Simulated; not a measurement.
The cost of calculations on Si24H30

Si24H30 has 54 atoms, and is taken here as neutral and with spin multiplicity 3, which need not be its ground state. A run at the PBE0-D4/def2-SVP level (582 basis functions) took 42 s, on one NVIDIA H100 GPU and 2 threads of an AMD EPYC 7R13 (Zen 3). Every run below took under a minute.

Neighbour distances: Si–Si 2.35 to 2.37 Å, Si–H 1.51 Å. Single points, run with an electronic-structure code. Settings: def2-SVP (582 functions); unrestricted; no search from other starts; density fitting. Each run used one NVIDIA H100 GPU and 2 threads of an AMD EPYC 7R13 (Zen 3).

Method   Energy (hartree)  Wall time  Notes
PBE-D4   −6960.42913       27 s       started from an earlier run
PBE0-D4  −6961.11434       42 s

No cost ratio is given, since the runs differ in settings.

The PBE0-D4 run was launched with:
    dft run in.yaml --threads 2 --pin off --events-out ev --progress --plain --max-ram 22528MiB --backend cuda --devices 0, --max-vram 18GiB

Each time is the wall time of a single run on a host shared with other jobs, which makes it rough. Other jobs may have used the GPU too. The program was a development build of December 2026, and later builds may differ in speed. Results belong to these settings; their convergence is not shown here.
